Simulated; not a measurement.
# Timings for CsRb3: LDA and r²SCAN

The system is a crystal of composition CsRb3. A run at the r²SCAN level (8 atoms, 6×6×4 k mesh) finished in 2.5 min, on 2 threads of an Arm Neoverse N1. Every run below took under five minutes.

Cell: 8 atoms, space group P6_3/mmc, edges of 10.519, 10.519 and 8.604 Å, angles of 90°, 90° and 120°, 103.05 Å³ per atom. Single points with forces, stress, Bader charges and fields on a grid, computed with an electronic-structure code. Settings: plane waves to 500 eV with PAW; a 6×6×4 k mesh; no spin polarisation. Each one ran with 2 threads of an Arm Neoverse N1.

| Method | Gap (eV) | Pressure (GPa) | Largest force (eV/Å) | Wall time |
| --- | --- | --- | --- | --- |
| LDA | none | −0.5 | 0.007 | 1.7 min |
| r²SCAN | none | 0.0 | 0.006 | 2.5 min |

No cost ratio is given, since the runs differ in settings.

The r²SCAN run was launched with `dft run input.yaml --threads 2 --pin off --max-ram 4096MiB --backend cpu --events-out ev --progress --plain --runs-dir out`.

Times are wall-clock times, each measured once on a shared host, where other jobs can slow it. The program was a development build of December 2026, and later builds may differ in speed. Results belong to these settings; their convergence is not shown here.
